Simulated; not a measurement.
C5H11B: results and run times by method

C5H11B (SMILES BCC1CCC1) has 17 atoms, and is taken here as neutral and with spin multiplicity 1. A run at the r²SCAN-D4/def2-SVP level (139 basis functions) needed 1.4 s, on 4 threads of an Arm Neoverse V2. Every run below took under ten seconds.

Neighbour distances: C–C 1.53 to 1.54 Å, B–C 1.57 Å, C–H 1.09 to 1.10 Å, B–H 1.17 Å. Single points, run with an electronic-structure code. Hardware for each run: 4 threads of an Arm Neoverse V2.

Method     Basis                     Energy (hartree)  Wall time  Notes
r²SCAN-D4  def2-SVP (139 functions)  −221.63595        1.4 s      no search from other starts
HF         STO-3G (41 functions)     −217.79256        0.14 s

No cost ratio is given, since the runs differ in settings.

The r²SCAN-D4/def2-SVP run was launched with:
    dft run input.yaml --threads 4 --pin off --max-ram 7830MiB --events-out events.jsonl --progress --plain --runs-dir runs

Each time is the wall time of a single run on a shared host, where other jobs can slow it. The program was a development build of December 2026, and later builds may differ in speed. Unless noted, its times include a search for a lower state from other starts. Results belong to these settings; their convergence is not shown here.
